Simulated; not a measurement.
# The cost of calculations on FeGa63O96

The system is a supercell of composition FeGa63O96. A run at the r²SCAN level (160 atoms, 1×1×1 k mesh) finished in 13 s, on one NVIDIA H100 GPU and 4 threads of an AMD EPYC 7R13 (Zen 3).

Cell: 160 atoms, edges of 12.456, 12.333 and 11.754 Å, angles of 90°, 103.7° and 90°, 10.96 Å³ per atom. Single points with forces, run with an electronic-structure code. Settings: a 1×1×1 k mesh; spin-polarised; total moment held. Each one ran with one NVIDIA H100 GPU and 4 threads of an AMD EPYC 7R13 (Zen 3).
- PBE (plane waves to 420 eV with PAW (an earlier set); started from an earlier run): 6.4 s; gap 0.42 eV, largest force 0.014 eV/Å, net moment 3.00 μB
- r²SCAN (plane waves to 500 eV with PAW (an earlier set)): 13 s; gap 0.68 eV, net moment 3.00 μB

No ratio is drawn from the two times, since the runs differ in settings.

Each time is the wall time of a single run on a host shared with other jobs, which makes it rough. Other jobs may have used the GPU too. The program was a development build of December 2026, and later builds may differ in speed. With spin, its times can include a search for a lower state. Gaps lie between the cell's highest filled and lowest empty level on the k mesh. Some runs may not have reached the lowest state. The results hold for the settings shown, and need not be converged.
